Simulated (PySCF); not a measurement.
# How long does PBE0 take for Si10H15F?

Si10H15F (SMILES F[Si]12[SiH2][SiH]3[SiH2][SiH]([SiH2][SiH]([SiH2]3)[SiH2]1)[SiH2]2) has 26 atoms, and is taken here as neutral and with spin multiplicity 1. An NMR calculation at the PBE0/pcSseg-1 level (332 basis functions) finished in 2.3 min in PySCF, on 1 thread of an Intel Xeon 6975P-C (Granite Rapids). Every run below took under five minutes.

Neighbour distances: Si–Si 2.34 Å, Si–F 1.64 Å, Si–H 1.47 Å. NMR calculations with field gradients, run with PySCF 2.14.0 (with in-house routines). Settings: density fitting. Each one ran with 1 thread of an Intel Xeon 6975P-C (Granite Rapids).

| Method | Basis | Mean H shielding (ppm) | HOMO–LUMO gap (eV) | Wall time | Notes |
| --- | --- | --- | --- | --- | --- |
| LC-ωPBE | 6-31G* (224 functions) | 28.63 | 10.68 | 74 s | continuum solvent, benzene |
| PBE0 | pcSseg-1 (332 functions) | 27.82 | 6.10 | 2.3 min | also fields on a grid |

No ratio is drawn from the two times, since the runs differ in settings.

Times are wall-clock times, each measured once on a shared host, where other jobs can slow it. Results belong to these settings; their convergence is not shown here.
